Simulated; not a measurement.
# The cost of calculations on NaSiOClF

NaSiOClF has 5 atoms, and is taken here as neutral and with spin multiplicity 2. A run at the r²SCAN-D4/def2-SVP level (79 basis functions) needed 33 s, on 1 thread of an Intel Xeon at 2.5 GHz (Skylake/Cascade Lake).

Neighbour distances include: Si–Cl 2.00 Å, Na–Cl 3.02 Å, Na–Si 2.84 Å, Si–O 1.52 Å. Single points, run with an electronic-structure code. Settings: unrestricted. Each run used 1 thread of an Intel Xeon at 2.5 GHz (Skylake/Cascade Lake).
- r²SCAN-D4 (def2-SVP, 79 functions; no search from other starts): 33 s; energy −1086.51250 hartree
- HF (STO-3G, 37 functions): 15 s; energy −1071.91608 hartree

No ratio is drawn from the two times, since the runs differ in settings. A busy host probably lengthened the runs of r²SCAN-D4/def2-SVP and HF/STO-3G.

The r²SCAN-D4/def2-SVP run was launched with `dft run input.yaml --threads 1 --pin off --max-ram 2610MiB --events-out events.jsonl --progress --plain --runs-dir runs`.

Each time is the wall time of a single run on a host shared with other jobs, which makes it rough. The times of the program are those of a development build of December 2026. Unless noted, its times include a search for a lower state from other starts. The results hold for the settings shown, and need not be converged.
